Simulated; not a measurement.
# Li9F9: results and run times by method

Li9F9 has 18 atoms, and is taken here with a charge of +1 and with spin multiplicity 2. A run at the PBE0-D4/def2-TZVP level (405 basis functions) took 75 s, on 4 threads of an Arm Neoverse V1. Every run below took under five minutes.

Neighbour distances: Li–F 1.77 to 1.84 Å, Li–Li 2.44 to 3.11 Å. Single points, run with an electronic-structure code. Settings: def2-TZVP (405 functions); unrestricted; no search from other starts. Each run used 4 threads of an Arm Neoverse V1.
- PBE-D4 (started from an earlier run): 23 s; energy −966.49580 hartree
- B97M-V (started from an earlier run): 88 s; energy −967.43011 hartree
- PBE0-D4: 75 s; energy −966.47901 hartree

No ratio to PBE-D4 is drawn for B97M-V or PBE0-D4, because of different settings or a start from an earlier run.

The PBE0-D4 run was launched with `dft run in.yaml --threads 4 --pin off --events-out ev --progress --plain --max-ram 6963MiB`.

Each time is the wall time of a single run on a shared host, where other jobs can slow it. The program was a development build of December 2026, and later builds may differ in speed. Results belong to these settings; their convergence is not shown here.
